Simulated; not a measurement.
# C6H16Sn2 at 3 levels of theory: results, times and hardware

C6H16Sn2 has 24 atoms, and is taken here with a charge of −1 and with spin multiplicity 2. A run at the B3LYP-D4/def2-TZVP level (382 basis functions) finished in 4.6 s, on one NVIDIA H100 GPU and 2 threads of an AMD EPYC 7R13 (Zen 3), building on an earlier run.

Neighbour distances: Sn–Sn 3.15 Å, Sn–C 2.18 to 2.21 Å, C–H 1.11 Å. Single points, computed with an electronic-structure code. Settings: def2-TZVP (382 functions); unrestricted; no search from other starts; core potential. Hardware for each run: one NVIDIA H100 GPU and 2 threads of an AMD EPYC 7R13 (Zen 3).
- PBE-D4 (started from an earlier run): 5.5 s; energy −666.57696 hartree
- B3LYP-D4 (started from an earlier run): 4.6 s; energy −667.09808 hartree
- PBE0-D4: 7.0 s; energy −666.62720 hartree

No ratio to PBE-D4 is drawn for B3LYP-D4 or PBE0-D4, because of different settings or a start from an earlier run. The highest filled level lies above zero in at least one run, where the extra charge is then held only by the finite basis.

The B3LYP-D4 run was launched with `dft run in.yaml --threads 2 --pin off --events-out ev --progress --plain --max-ram 32768MiB --backend cuda --devices 0, --max-vram 18GiB`.

Times are wall-clock times, each measured once on a host shared with other jobs, which makes it rough. Other jobs may have used the GPU too. The times of the program are those of a development build of December 2026. The results hold for the settings shown, and need not be converged.
